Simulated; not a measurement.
# How long does r²SCAN take for GaSi2?

The system is a crystal of composition GaSi2. A relaxation of cell and atoms at the r²SCAN level (3 atoms, 8×8×4 k mesh) took 40 s, on 1 thread of an Arm Neoverse V1. Every run below took under a minute.

Starting cell: 3 atoms, space group P4/mmm, edges of 2.632, 2.632 and 5.009 Å, angles of 90°, 11.57 Å³ per atom. Relaxation of cell and atoms, run with an electronic-structure code. Settings: plane waves to 500 eV with PAW; an 8×8×4 k mesh; no spin polarisation. r²SCAN took 40 s on 1 thread of an Arm Neoverse V1. Result: relaxed volume 17.42 Å³/atom, no gap.

Starting cell: 3 atoms, space group P4/mmm, edges of 2.602, 2.602 and 7.236 Å, angles of 90°, 16.33 Å³ per atom. Relaxation of cell and atoms, computed with an electronic-structure code. Settings: plane waves to 420 eV with PAW; a 16×16×6 k mesh; no spin polarisation. PBEsol took 43 s on 1 thread of an Arm Neoverse V1. Result: relaxed volume 16.24 Å³/atom, no gap.

The r²SCAN run was launched with `dft run input.yaml --threads 1 --pin off --max-ram 2560MiB --backend cpu --events-out ev --progress --plain --runs-dir out`.

Times are wall-clock times, each measured once on a shared host, where other jobs can slow it. The program was a development build of December 2026, and later builds may differ in speed. The results hold for the settings shown, and need not be converged.
